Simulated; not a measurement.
# C3H7BNP: results and run times by method

C3H7BNP (SMILES NB(P)C1C=C1) has 13 atoms, and is taken here as neutral and with spin multiplicity 1. A run at the CCSD(T)/def2-SVP level (123 basis functions) finished in 20 s, on 2 threads of an AMD EPYC 7R43 (Zen 3).

Neighbour distances include: B–P 1.95 Å, C–C 1.29 to 1.53 Å, B–N 1.40 Å, B–C 1.57 Å. Single points, computed with an electronic-structure code. Hardware for each run: 2 threads of an AMD EPYC 7R43 (Zen 3).
- MP2 (def2-TZVPP, 295 functions; 10 frozen orbitals): 13 s; energy −538.53189 hartree, correlation energy −0.94659 hartree
- CCSD(T) (def2-SVP, 123 functions; 10 frozen orbitals): 20 s; energy −538.11240 hartree, correlation energy −0.86224 hartree

No cost ratio is given, since the runs differ in settings.

Another geometry was used too. Neighbour distances include: B–P 1.92 Å, C–C 1.29 to 1.52 Å, B–N 1.39 Å, B–C 1.56 Å. Single point, computed with an electronic-structure code. Settings: def2-SVP (123 functions); no search from other starts. r²SCAN-D4 took 2.4 s on 2 threads of an AMD EPYC 7R43 (Zen 3). Result: energy −539.03953 hartree.

The CCSD(T)/def2-SVP run was launched with `dft run input.yaml --threads 2 --pin off --max-ram 4350MiB --events-out events.jsonl --progress --plain --runs-dir runs`.

Each time is the wall time of a single run on a shared host, where other jobs can slow it. The times of the program are those of a development build of December 2026. Unless noted, its times include a search for a lower state from other starts. Results belong to these settings; their convergence is not shown here.
